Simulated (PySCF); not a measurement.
CH5B2ClO at 6 levels of theory: results, times and hardware

CH5B2ClO (SMILES CBOBCl) has 10 atoms, and is taken here as neutral and with spin multiplicity 1. A run at the MP2/pcseg-1 level (99 basis functions) needed 50 s in PySCF, on 1 thread of an Intel Xeon at 2.5 GHz (Skylake/Cascade Lake). Every run below took under five minutes.

Neighbour distances include: B–Cl 1.74 Å, B–O 1.29 to 1.31 Å, B–C 1.59 Å, C–H 1.08 to 1.09 Å. Single points with forces, computed with PySCF 2.14.0. Each run used 1 thread of an Intel Xeon at 2.5 GHz (Skylake/Cascade Lake).

Method  Basis                    Energy (hartree)  Correlation energy (hartree)  HOMO–LUMO gap (eV)  Dipole (D)  Wall time  Notes
PBE     6-31+G* (104 functions)  −625.92727        –                             5.74                1.53        93 s
TPSS    def2-SVP (99 functions)  −626.15484        –                             6.09                1.29        2.0 min
HF      def2-SVP (99 functions)  −624.38207        –                             15.43               1.42        21 s
B3LYP   6-31G* (89 functions)    −626.37303        –                             7.87                1.57        73 s       Cartesian functions
PBE0    def2-SVP (99 functions)  −625.74467        –                             8.18                1.32        94 s
MP2     pcseg-1 (99 functions)   −625.18193        −0.61272                      –                   –           50 s       9 frozen orbitals

With matching settings and hardware, PBE0/def2-SVP took about 0.80 times as long as TPSS/def2-SVP. A ratio under one can come from fewer iterations or a quieter host. No ratio to TPSS/def2-SVP is drawn for B3LYP/6-31G* or MP2/pcseg-1, since the runs differ in settings.

The MP2/pcseg-1 run was launched with:
    OMP_NUM_THREADS=1 python job.py

Each time is the wall time of a single run on a host shared with other jobs, which makes it rough. Results belong to these settings; their convergence is not shown here.
